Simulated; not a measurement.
# What r²SCAN and PBE0 cost for C2H2FIn

C2H2FIn (SMILES FC=[CH][In]) has 6 atoms, and is taken here as neutral and with spin multiplicity 3, which need not be its ground state. A run at the PBE0/def2-TZVPD level (188 basis functions) needed 79 s, on 1 thread of an Intel Xeon at 2.5 GHz (Skylake/Cascade Lake). Every run below took under five minutes.

Neighbour distances: In–C 2.31 Å, C–F 1.39 Å, C–C 1.34 Å, C–H 1.10 to 1.11 Å. Single point, computed with an electronic-structure code. Settings: def2-TZVPD (188 functions); unrestricted; core potential. PBE0 took 79 s on 1 thread of an Intel Xeon at 2.5 GHz (Skylake/Cascade Lake). Result: energy −367.15603 hartree.

Another geometry was used too. Neighbour distances: In–C 2.37 Å, C–F 1.43 Å, C–C 1.32 Å, C–H 1.08 to 1.09 Å. Single point, run with an electronic-structure code. Settings: def2-SVP (78 functions); unrestricted; no search from other starts; core potential. r²SCAN-D4 took 9.0 s on 1 thread of an Intel Xeon at 2.5 GHz (Skylake/Cascade Lake). Result: energy −367.10674 hartree.

The PBE0/def2-TZVPD run was launched with `dft run input.yaml --threads 1 --pin off --max-ram 2610MiB --events-out events.jsonl --progress --plain --runs-dir runs`.

Times are wall-clock times, each measured once on a shared host, where other jobs can slow it. The program was a development build of December 2026, and later builds may differ in speed. Unless noted, its times include a search for a lower state from other starts. The results hold for the settings shown, and need not be converged.
